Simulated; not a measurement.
# C3H9ClMoO4: results and run times by method

C3H9ClMoO4 (SMILES C[O][Mo](=[O])([Cl])([O]C)[O]C) has 18 atoms, and is taken here as neutral and with spin multiplicity 1. A run at the CCSD(T)/def2-TZVPP level (441 basis functions) finished in 43 s, on one NVIDIA H100 GPU and 4 threads of an AMD EPYC 7R13 (Zen 3). Every run below took under a minute.

Neighbour distances: Mo–Cl 2.36 Å, Mo–O 1.66 to 1.88 Å, C–O 1.39 to 1.40 Å, C–H 1.09 to 1.10 Å. Single points, computed with an electronic-structure code. Settings: core potential. Each one ran with one NVIDIA H100 GPU and 4 threads of an AMD EPYC 7R13 (Zen 3).

| Method | Basis | Energy (hartree) | Correlation energy (hartree) | HOMO–LUMO gap (eV) | Dipole (D) | Wall time | Notes |
| --- | --- | --- | --- | --- | --- | --- | --- |
| LDA | def2-TZVPP (441 functions) | −944.58294 | – | 3.30 | – | 2.5 s |  |
| revPBE-D4 | def2-TZVPP (441 functions) | −949.31621 | – | 3.31 | – | 2.3 s |  |
| B97M-V | def2-TZVPP (441 functions) | −949.21796 | – | 3.68 | – | 4.0 s |  |
| r²SCAN-D4 | def2-TZVPP (441 functions) | −949.22436 | – | 3.60 | 3.74 | 4.2 s | also forces |
| HSE06-D4 | def2-TZVPP (441 functions) | −948.75261 | – | 4.62 | – | 2.8 s |  |
| LC-ωPBE | def2-TZVPP (441 functions) | −949.01736 | – | 10.16 | – | 3.8 s |  |
| PBE0-D4 | def2-TZVPP (441 functions) | −948.78180 | – | 5.40 | – | 2.6 s |  |
| PBE-QIDH | def2-TZVPP (441 functions) | −948.56676 | – | – | – | 4.1 s | 12 frozen orbitals |
| MP2 | def2-QZVPP (820 functions) | −948.10049 | −2.48170 | – | – | 5.0 s | 12 frozen orbitals |
| RPA@PBE | def2-TZVPP (441 functions) | −948.89349 | −3.46086 | – | – | 5.5 s | 12 frozen orbitals |
| CCSD(T) | def2-TZVPP (441 functions) | −947.97053 | −2.39018 | – | – | 43 s | 12 frozen orbitals |

No ratio to LDA/def2-TZVPP is drawn for the higher levels, because of different settings or a GPU on a shared host.

The CCSD(T)/def2-TZVPP run was launched with `dft run in.yaml --threads 4 --pin off --events-out ev --progress --plain --max-ram 46080MiB --backend cuda --devices 0, --max-vram 37GiB`.

Each time is the wall time of a single run on a shared host, where other jobs can slow it. Other jobs may have used the GPU too. The program was a development build of December 2026, and later builds may differ in speed. Unless noted, its times include a search for a lower state from other starts. The results hold for the settings shown, and need not be converged.
